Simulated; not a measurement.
# How long does r²SCAN take for CuBiTe2?

The system is a crystal of composition CuBiTe2. A run at the r²SCAN level (4 atoms, 6×6×6 k mesh) finished in 7.9 s, on 4 threads of an Intel Xeon 6975P-C (Granite Rapids). Every run below took under five minutes.

Cell: 4 atoms, space group R-3m, edges of 7.307 Å, angles of 33.8°, 26.94 Å³ per atom. Single points, computed with an electronic-structure code. Settings: a 6×6×6 k mesh; no spin polarisation. Hardware for each run: 4 threads of an Intel Xeon 6975P-C (Granite Rapids).

| Method | Basis | Gap (eV) | Wall time | Notes |
| --- | --- | --- | --- | --- |
| LDA | PAW, 420 eV | none | 2.9 min | also optical spectra |
| PBE | PAW, 420 eV | none | 3.4 min | also optical spectra |
| r²SCAN | PAW, 500 eV | none | 7.9 s | also bands on a path, fields on a grid and Wannier functions |

No ratio to PBE is drawn for r²SCAN, since the runs differ in settings.

The r²SCAN run was launched with `dft run input.yaml --threads 4 --pin off --max-ram 3686MiB --backend cpu --events-out ev --progress --plain --runs-dir out`.

Times are wall-clock times, each measured once on a shared host, where other jobs can slow it. The times of the program are those of a development build of December 2026. Results belong to these settings; their convergence is not shown here.
